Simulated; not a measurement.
# What HF and r²SCAN cost for ZnAlSiH3O

ZnAlSiH3O (SMILES [O+]1=[SiH][Zn][AlH2-]1) has 7 atoms, and is taken here as neutral and with spin multiplicity 1. A run at the r²SCAN-D4/def2-SVP level (96 basis functions) needed 1.6 s, on 1 thread of an Intel Xeon 6975P-C (Granite Rapids). Every run below took under ten seconds.

Neighbour distances include: Zn–Si 2.81 Å, Zn–Al 2.52 Å, Si–O 1.62 Å, Al–O 1.69 Å. Single points, run with an electronic-structure code. Hardware for each run: 1 thread of an Intel Xeon 6975P-C (Granite Rapids).

| Method | Basis | Energy (hartree) | HOMO–LUMO gap (eV) | Wall time | Notes |
| --- | --- | --- | --- | --- | --- |
| r²SCAN-D4 | def2-SVP (96 functions) | −2387.76215 | 2.53 | 1.6 s | no search from other starts |
| HF | STO-3G (44 functions) | −2357.43317 | – | 1.3 s |  |

No cost ratio is given, since the runs differ in settings.

The r²SCAN-D4/def2-SVP run was launched with `dft run input.yaml --threads 1 --pin off --max-ram 2610MiB --events-out events.jsonl --progress --plain --runs-dir runs`.

Each time is the wall time of a single run on a shared host, where other jobs can slow it. The times of the program are those of a development build of December 2026. Unless noted, its times include a search for a lower state from other starts. Results belong to these settings; their convergence is not shown here.
